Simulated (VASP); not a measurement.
CsCuBr3 at 2 levels of theory: results, times and hardware

The system is a crystal of composition CsCuBr3. A run at the r²SCAN level (5 atoms, 5×5×5 k mesh) needed 6.1 min in VASP, with 1 MPI rank on an Intel Xeon Platinum 8375C (Ice Lake).

Cell: 5 atoms, space group Pm-3m, edges of 5.245 Å, angles of 90°, 28.86 Å³ per atom. Single point with populations, run with VASP 6.6.1. Settings: plane waves to 520 eV with PAW (Br, Cs_sv, Cu); a 4×4×4 k mesh; spin-polarised. PBE+U (U = 3.15 eV on Cu) took 2.9 min with 1 MPI rank on an Intel Xeon Platinum 8375C (Ice Lake). Result: no gap, pressure 0.7 GPa, net moment 0.57 μB.

Another cell: 5 atoms, space group Pm-3m, edges of 5.280 Å, angles of 90°, 29.44 Å³ per atom. Single point with populations, computed with VASP 6.6.1. Settings: plane waves to 660 eV with PAW (Br, Cs_sv, Cu); a 5×5×5 k mesh; spin-polarised. r²SCAN took 6.1 min with 1 MPI rank on an Intel Xeon Platinum 8375C (Ice Lake). Result: no gap, pressure −1.2 GPa, net moment 0.17 μB.

The time of r²SCAN includes a first step with PBE, which took 2.1 min.

Each step of the r²SCAN run was launched with:
    mpirun -np 1 vasp_std > vasp.out

Each time is the wall time of a single run on a shared host, where other jobs can slow it. The results hold for the settings shown, and need not be converged.
